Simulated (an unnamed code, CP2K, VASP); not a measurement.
# Timings for NbSi: PBE, r²SCAN0 and more

The system is a crystal of composition NbSi. A run at the r²SCAN0 level (2 atoms, 5×5×5 k mesh) took 16 s in the unnamed code, on one NVIDIA H100 GPU and 2 threads of an AMD EPYC 7R13 (Zen 3).

Cell: 2 atoms, space group Fm-3m, edges of 3.641 Å, angles of 60°, 17.06 Å³ per atom. Single points with forces and stress, run with the unnamed code. Settings: a 5×5×5 k mesh; no spin polarisation.

| Method | Basis | Gap (eV) | Pressure (GPa) | Wall time | Hardware |
| --- | --- | --- | --- | --- | --- |
| PBE | all-electron LAPW | none | 0.3 | 2.3 s | 1 thread, Arm Neoverse V2 |
| HF | PAW, 420 eV | none | 3.1 | 7.9 s | 1 × NVIDIA H100 + 2 threads, AMD EPYC 7R13 (Zen 3) |
| r²SCAN0 | PAW, 500 eV | none | −4.2 | 16 s | 1 × NVIDIA H100 + 2 threads, AMD EPYC 7R13 (Zen 3) |
| r²SCANh | PAW, 500 eV | none | −2.0 | 13 s | 1 × NVIDIA H100 + 2 threads, AMD EPYC 7R13 (Zen 3) |

No ratio to PBE is drawn for r²SCAN0 or r²SCANh, since the runs differ in hardware and settings.

The cell is the same as above. Single points with stress, computed with CP2K 2026.2. Settings: a 9×9×9 k mesh; no spin polarisation.

| Method | Basis | Gap (eV) | Pressure (GPa) |
| --- | --- | --- | --- |
| PBE | Gaussian basis TZVP-MOLOPT-PBE-GTH | none | 0.5 |
| r²SCAN | Gaussian basis TZVP-MOLOPT-SCAN-GTH | none | −0.9 |

The cell is the same as above. Single points, run with VASP 6.6.1. Settings: plane waves to 520 eV with PAW (Nb_sv, Si); a 5×5×5 k mesh; no spin polarisation.

| Method | Gap (eV) | Pressure (GPa) |
| --- | --- | --- |
| PBE | none | 0.1 |
| HF | none | 1.7 |
| r²SCAN0 | none | −4.6 |

HF and r²SCAN0 include a first step with PBE.

Each step of the r²SCAN0 (VASP) run was launched with `mpirun -np 1 vasp_std > vasp.out`.

Each time is the wall time of a single run on a shared host, where other jobs can slow it. Other jobs may have used the GPU too. The unnamed code was a development build of December 2026, and later builds may differ in speed. The results hold for the settings shown, and need not be converged.
